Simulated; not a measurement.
# What r²SCAN and PBE0 cost for C2H5B2Na

C2H5B2Na has 10 atoms, and is taken here as neutral and with spin multiplicity 3, which need not be its ground state. A run at the PBE0/def2-TZVPD level (228 basis functions) took 57 s, on 2 threads of an Arm Neoverse V1. Every run below took under a minute.

Neighbour distances include: Na–C 2.36 to 2.65 Å, Na–B 2.70 Å, B–C 1.51 to 1.62 Å, B–B 1.90 Å. Single point, run with an electronic-structure code. Settings: def2-TZVPD (228 functions); unrestricted. PBE0 took 57 s on 2 threads of an Arm Neoverse V1. Result: energy −290.83583 hartree.

Another geometry was used too. Neighbour distances include: Na–C 2.24 to 2.58 Å, Na–B 2.62 Å, B–C 1.50 to 1.61 Å, B–B 1.94 Å. Single point, run with an electronic-structure code. Settings: def2-SVP (96 functions); unrestricted; no search from other starts. r²SCAN-D4 took 5.1 s on 2 threads of an Arm Neoverse V1. Result: energy −290.79116 hartree.

The PBE0/def2-TZVPD run was launched with `dft run input.yaml --threads 2 --pin off --max-ram 4350MiB --events-out events.jsonl --progress --plain --runs-dir runs`.

Times are wall-clock times, each measured once on a shared host, where other jobs can slow it. The times of the program are those of a development build of December 2026. Unless noted, its times include a search for a lower state from other starts. Results belong to these settings; their convergence is not shown here.
